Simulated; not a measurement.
# P2S4 at 7 levels of theory: results, times and hardware

P2S4 has 6 atoms, and is taken here with a charge of +1 and with spin multiplicity 2. A run at the CCSD(T)/def2-SVP level (108 basis functions) needed 14 s, on 4 threads of an Arm Neoverse V1, building on an earlier run. Every run below took under a minute.

Neighbour distances: S–S 1.96 Å, P–S 2.13 to 2.40 Å. Single points, computed with an electronic-structure code. Settings: unrestricted; no search from other starts; started from an earlier run. Hardware for each run: 4 threads of an Arm Neoverse V1.

| Method | Basis | Energy (hartree) | Correlation energy (hartree) | Wall time | Notes |
| --- | --- | --- | --- | --- | --- |
| PBE-D4 | def2-TZVP (222 functions) | −2274.39220 | – | 6.0 s | also forces |
| r²SCAN-D4 | def2-TZVP (222 functions) | −2275.19138 | – | 14 s |  |
| B3LYP-D4 | def2-TZVP (222 functions) | −2275.45277 | – | 12 s |  |
| PBE0-D4 | def2-TZVP (222 functions) | −2274.54814 | – | 13 s |  |
| ωB97M-V | def2-TZVP (222 functions) | −2275.22509 | – | 28 s |  |
| MP2 | def2-TZVP (222 functions) | −2272.38669 | −0.94145 | 8.0 s | 30 frozen orbitals |
| CCSD(T) | def2-SVP (108 functions) | −2271.43965 | −0.81791 | 14 s | 30 frozen orbitals |

No ratio to PBE-D4/def2-TZVP is drawn for the higher levels, since the runs differ in settings.

The CCSD(T)/def2-SVP run was launched with `dft run in.yaml --threads 4 --pin off --events-out ev --progress --plain --max-ram 4787MiB`.

Each time is the wall time of a single run on a shared host, where other jobs can slow it. The program was a development build of December 2026, and later builds may differ in speed. The results hold for the settings shown, and need not be converged.
